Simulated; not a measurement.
The cost of calculations on C3H5NO

C3H5NO (SMILES COC=C=N) has 10 atoms, and is taken here as neutral and with spin multiplicity 1. A run at the CCSD(T)/def2-TZVPP level (225 basis functions) finished in 51 s, on 2 threads of an AMD EPYC 9B45 (Zen 5). Every run below took under a minute.

Neighbour distances include: C–O 1.37 to 1.41 Å, C–N 1.22 Å, C–C 1.31 Å, N–H 1.02 Å. Single points, computed with an electronic-structure code. Hardware for each run: 2 threads of an AMD EPYC 9B45 (Zen 5).

Method     Basis                       Energy (hartree)  Correlation energy (hartree)  HOMO–LUMO gap (eV)  Dipole (D)  Wall time  Notes
LDA        def2-TZVPP (225 functions)  −245.25224        –                             3.28                –           0.65 s
revPBE-D4  def2-TZVPP (225 functions)  −247.27167        –                             3.44                –           1.0 s
B97M-V     def2-TZVPP (225 functions)  −247.28944        –                             4.08                –           3.7 s
r²SCAN-D4  def2-TZVPP (225 functions)  −247.18134        –                             3.84                1.11        1.9 s      also forces
HSE06-D4   def2-TZVPP (225 functions)  −247.02312        –                             4.97                –           1.4 s
LC-ωPBE    def2-TZVPP (225 functions)  −247.15143        –                             10.84               –           1.2 s
PBE0-D4    def2-TZVPP (225 functions)  −247.03613        –                             5.76                –           1.2 s
PBE-QIDH   def2-TZVPP (225 functions)  −246.98700        –                             –                   –           2.8 s      5 frozen orbitals
MP2        def2-QZVPP (435 functions)  −246.82883        −0.97717                      –                   –           10 s       5 frozen orbitals
RPA@PBE    def2-TZVPP (225 functions)  −247.24068        −1.45544                      –                   –           2.6 s      5 frozen orbitals
CCSD(T)    def2-TZVPP (225 functions)  −246.82360        −0.98310                      –                   –           51 s       5 frozen orbitals

On like hardware and at like settings, PBE-QIDH/def2-TZVPP took about 2.8 times as long as revPBE-D4/def2-TZVPP, RPA@PBE/def2-TZVPP about 2.6 times and CCSD(T)/def2-TZVPP about 51 times. No ratio to revPBE-D4/def2-TZVPP is drawn for r²SCAN-D4/def2-TZVPP or MP2/def2-QZVPP, since the runs differ in settings.

The CCSD(T)/def2-TZVPP run was launched with:
    dft run in.yaml --threads 2 --pin off --events-out ev --progress --plain --max-ram 4352MiB

Times are wall-clock times, each measured once on a host shared with other jobs, which makes it rough. The program was a development build of December 2026, and later builds may differ in speed. Unless noted, its times include a search for a lower state from other starts. Results belong to these settings; their convergence is not shown here.
